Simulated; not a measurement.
# Sn4: results and run times by method

Sn4 has 4 atoms, and is taken here with a charge of +1 and with spin multiplicity 4, which need not be its ground state. A run at the CCSD(T)/def2-SVP level (104 basis functions) finished in 55 s, on 4 threads of an Arm Neoverse V2, building on an earlier run. Every run below took under five minutes.

Neighbour distances: Sn–Sn 2.88 to 3.44 Å. Single points, run with an electronic-structure code. Settings: unrestricted; no search from other starts. Each one ran with 4 threads of an Arm Neoverse V2.

| Method | Basis | Energy (hartree) | Correlation energy (hartree) | Wall time | Notes |
| --- | --- | --- | --- | --- | --- |
| PBE-D4 | def2-TZVP (200 functions) | −857.05467 | – | 4.4 s | core potential; started from an earlier run |
| r²SCAN-D4 | def2-TZVP (200 functions) | −857.35837 | – | 11 s | core potential; started from an earlier run |
| HF | STO-3G (108 functions) | −23853.04169 | – | 13 s |  |
| PBE0-D4 | def2-TZVP (200 functions) | −857.06775 | – | 11 s | core potential; started from an earlier run |
| ωB97M-V | def2-TZVP (200 functions) | −856.82375 | – | 84 s | core potential; started from an earlier run |
| PBE-QIDH | def2-TZVP (200 functions) | −856.25263 | – | 19 s | 16 frozen orbitals; core potential; started from an earlier run |
| MP2 | def2-TZVP (200 functions) | −854.42974 | −1.17773 | 22 s | 16 frozen orbitals; core potential; started from an earlier run |
| CCSD(T) | def2-SVP (104 functions) | −853.62203 | −0.39407 | 55 s | 16 frozen orbitals; core potential; started from an earlier run |

No ratio to PBE-D4/def2-TZVP is drawn for the higher levels, because of different settings or a start from an earlier run. ⟨S²⟩ of the unrestricted determinant reaches 4.37, against 3.75 for a pure spin state.

The CCSD(T)/def2-SVP run was launched with `dft run in.yaml --threads 4 --pin off --events-out ev --progress --plain --max-ram 4787MiB`.

Times are wall-clock times, each measured once on a shared host, where other jobs can slow it. The times of the program are those of a development build of December 2026. Results belong to these settings; their convergence is not shown here.
